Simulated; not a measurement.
# C4H8Na at 2 levels of theory: results, times and hardware

C4H8Na has 13 atoms, and is taken here with a charge of +1 and with spin multiplicity 1. A run at the r²SCAN-D4/def2-SVP level (111 basis functions) finished in 3.6 s, on 2 threads of an Intel Xeon at 2.5 GHz (Skylake/Cascade Lake). Every run below took under ten seconds.

Neighbour distances: C–C 1.34 to 1.49 Å, C–H 1.09 Å. No bond of normal length joins C4H8 and Na, which come within 3.09 Å. Single points, computed with an electronic-structure code. Hardware for each run: 2 threads of an Intel Xeon at 2.5 GHz (Skylake/Cascade Lake).

| Method | Basis | Energy (hartree) | Wall time | Notes |
| --- | --- | --- | --- | --- |
| r²SCAN-D4 | def2-SVP (111 functions) | −319.02483 | 3.6 s | no search from other starts |
| HF | STO-3G (37 functions) | −314.04164 | 0.81 s |  |

No cost ratio is given, since the runs differ in settings.

The r²SCAN-D4/def2-SVP run was launched with `dft run input.yaml --threads 2 --pin off --max-ram 4350MiB --events-out events.jsonl --progress --plain --runs-dir runs`.

Each time is the wall time of a single run on a host shared with other jobs, which makes it rough. The program was a development build of December 2026, and later builds may differ in speed. Unless noted, its times include a search for a lower state from other starts. The results hold for the settings shown, and need not be converged.
